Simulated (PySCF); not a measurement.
# Timings for C6H9N: WP04 and PBE0

C6H9N (SMILES C1=NC1C1CCC1) has 16 atoms, and is taken here as neutral and with spin multiplicity 1. A TDDFT calculation at the PBE0/def2-SVPD level (212 basis functions) took 49 s in PySCF, on 1 thread of an Arm Neoverse N1. Every run below took under a minute.

Neighbour distances: C–N 1.25 to 1.50 Å, C–C 1.45 to 1.54 Å, C–H 1.06 to 1.09 Å. TDDFT calculations with polarisability, computed with PySCF 2.14.0 (with in-house routines). Settings: def2-SVPD (212 functions); density fitting. Each run used 1 thread of an Arm Neoverse N1.
- PBE0 (6 singlets and 2 triplets): 49 s; lowest singlet excitation 4.84 eV, HOMO–LUMO gap 6.79 eV
- WP04 (3 singlets and 2 triplets): 43 s; lowest singlet excitation 4.86 eV, HOMO–LUMO gap 5.76 eV

No ratio is drawn from the two times, since the runs differ in settings.

Times are wall-clock times, each measured once on a host shared with other jobs, which makes it rough. Results belong to these settings; their convergence is not shown here.
